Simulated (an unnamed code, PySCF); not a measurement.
# What CCSD(T) cost for CH6BGaTe

CH6BGaTe (SMILES C[B]([GaH2])[TeH]) has 10 atoms, and is taken here as neutral and with spin multiplicity 1. A run at the CCSD(T)/def2-TZVPP level (244 basis functions) needed 4.9 min in the unnamed code, on 4 threads of an Arm Neoverse V1.

Neighbour distances include: B–Te 2.13 Å, Ga–B 2.09 Å, B–C 1.57 Å, Te–H 1.66 Å. Single points, computed with the unnamed code. Settings: core potential. Each run used 4 threads of an Arm Neoverse V1.

| Method | Basis | Energy (hartree) | Correlation energy (hartree) | HOMO–LUMO gap (eV) | Dipole (D) | Wall time | Notes |
| --- | --- | --- | --- | --- | --- | --- | --- |
| LDA | def2-TZVPP (244 functions) | −2255.34330 | – | 3.31 | – | 1.5 s |  |
| BLYP-D4 | def2-TZVPP (244 functions) | −2259.44292 | – | 3.32 | – | 2.6 s |  |
| B97M-V | def2-TZVPP (244 functions) | −2259.09257 | – | 3.64 | – | 12 s |  |
| r²SCAN-D4 | def2-TZVPP (244 functions) | −2259.50538 | – | 3.89 | 1.43 | 6.0 s | also forces |
| CAM-B3LYP-D4 | def2-TZVPP (244 functions) | −2259.52812 | – | 7.21 | – | 4.8 s |  |
| HSE06-D4 | def2-TZVPP (244 functions) | −2259.12187 | – | 4.41 | – | 4.4 s |  |
| PBE0-D4 | def2-TZVPP (244 functions) | −2259.12951 | – | 5.16 | – | 4.2 s |  |
| PBE-QIDH | def2-TZVPP (244 functions) | −2258.61077 | – | – | – | 7.5 s | 15 frozen orbitals |
| MP2 | def2-QZVPP (465 functions) | −2257.75280 | −1.40498 | – | – | 29 s | 15 frozen orbitals |
| RPA@PBE | def2-TZVPP (244 functions) | −2257.71047 | −1.47312 | – | – | 7.0 s | 15 frozen orbitals |
| CCSD(T) | def2-TZVPP (244 functions) | −2257.32406 | −1.02132 | – | – | 4.9 min | 15 frozen orbitals |

On like hardware and at like settings, PBE-QIDH/def2-TZVPP took about 5.0 times as long as LDA/def2-TZVPP, RPA@PBE/def2-TZVPP about 4.7 times and CCSD(T)/def2-TZVPP about 200 times. No ratio to LDA/def2-TZVPP is drawn for r²SCAN-D4/def2-TZVPP or MP2/def2-QZVPP, since the runs differ in settings.

Another geometry was used too. Neighbour distances include: B–Te 2.08 Å, Ga–B 2.08 Å, B–C 1.57 Å, Te–H 1.66 Å. Single points with forces, run with PySCF 2.14.0. Settings: def2-TZVP (196 functions); core potential. Hardware for each run: 1 thread of an Intel Xeon at 2.7 GHz.

| Method | Energy (hartree) | HOMO–LUMO gap (eV) | Dipole (D) |
| --- | --- | --- | --- |
| PBE | −2259.04124 | 2.80 | 2.10 |
| TPSS | −2259.35875 | 3.02 | 2.06 |
| B3LYP | −2259.59696 | 4.28 | 2.03 |

The CCSD(T)/def2-TZVPP run was launched with `dft run in.yaml --threads 4 --pin off --events-out ev --progress --plain --max-ram 10444MiB`.

Times are wall-clock times, each measured once on a shared host, where other jobs can slow it. The times of the unnamed code are those of a development build of December 2026. Unless noted, its times include a search for a lower state from other starts. Results belong to these settings; their convergence is not shown here.
